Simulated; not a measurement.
# How long does HSE06 take for GaAlO3?

The system is a periodic cell of composition GaAlO3. A run at the HSE06 level (160 atoms, 1×1×1 k mesh) finished in 66 s, on one NVIDIA GB200 GPU and 8 threads of an Arm Neoverse V2. Every run below took under five minutes.

Cell: 160 atoms, space group P1, edges of 12.071, 11.931 and 11.437 Å, angles of 90°, 103.9° and 90°, 9.99 Å³ per atom. Single points with forces, populations and analysis of states, run with an electronic-structure code. Settings: a 1×1×1 k mesh; no spin polarisation. Each run used one NVIDIA GB200 GPU and 8 threads of an Arm Neoverse V2.
- r²SCAN (plane waves to 500 eV with PAW): 5.5 s; gap 3.94 eV, largest force 0.186 eV/Å
- HSE06 (plane waves to 420 eV with PAW): 66 s; gap 5.07 eV, largest force 0.225 eV/Å

No ratio is drawn from the two times, since the runs differ in settings.

The HSE06 run was launched with `dft run in.yaml --threads 8 --pin off --max-ram 118750MiB --runs-dir r --events-out ev --progress --plain --backend cuda --devices 0, --max-vram 170GiB`.

Times are wall-clock times, each measured once on a host shared with other jobs, which makes it rough. Other jobs may have used the GPU too. The times of the program are those of a development build of December 2026. Gaps are read on the k mesh, which can miss the band edges. Results belong to these settings; their convergence is not shown here.
